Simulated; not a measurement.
# What r²SCAN and CCSD(T) cost for CuGeOBr

CuGeOBr (SMILES [O]=[Ge+][Cu-][Br]) has 4 atoms, and is taken here as neutral and with spin multiplicity 1. A run at the CCSD(T)/def2-SVP level (109 basis functions) finished in 18 s, on 1 thread of an Intel Xeon Platinum 8375C (Ice Lake).

Neighbour distances: Cu–Br 2.20 Å, Cu–Ge 2.20 Å, Ge–O 1.62 Å. Single points, run with an electronic-structure code. Each run used 1 thread of an Intel Xeon Platinum 8375C (Ice Lake).
- PBE0 (def2-TZVPD, 199 functions; also forces): 17 s; energy −6366.13306 hartree, HOMO–LUMO gap 4.19 eV, dipole 2.23 D
- MP2 (def2-TZVPP, 191 functions; 24 frozen orbitals): 13 s; energy −6363.30345 hartree, correlation energy −1.64555 hartree
- CCSD(T) (def2-SVP, 109 functions; 24 frozen orbitals): 18 s; energy −6361.78416 hartree, correlation energy −1.03795 hartree

No ratio to PBE0/def2-TZVPD is drawn for MP2/def2-TZVPP or CCSD(T)/def2-SVP, since the runs differ in settings.

Another geometry was used too. Neighbour distances: Cu–Br 2.21 Å, Cu–Ge 2.35 Å, Ge–O 1.57 Å. Single point, computed with an electronic-structure code. Settings: def2-SVP (109 functions); no search from other starts. r²SCAN-D4 took 3.3 s on 1 thread of an Intel Xeon Platinum 8375C (Ice Lake). Result: energy −6366.03873 hartree, HOMO–LUMO gap 2.16 eV.

The CCSD(T)/def2-SVP run was launched with `dft run input.yaml --threads 1 --pin off --max-ram 2610MiB --events-out events.jsonl --progress --plain --runs-dir runs`.

Times are wall-clock times, each measured once on a host shared with other jobs, which makes it rough. The program was a development build of December 2026, and later builds may differ in speed. Unless noted, its times include a search for a lower state from other starts. The results hold for the settings shown, and need not be converged.
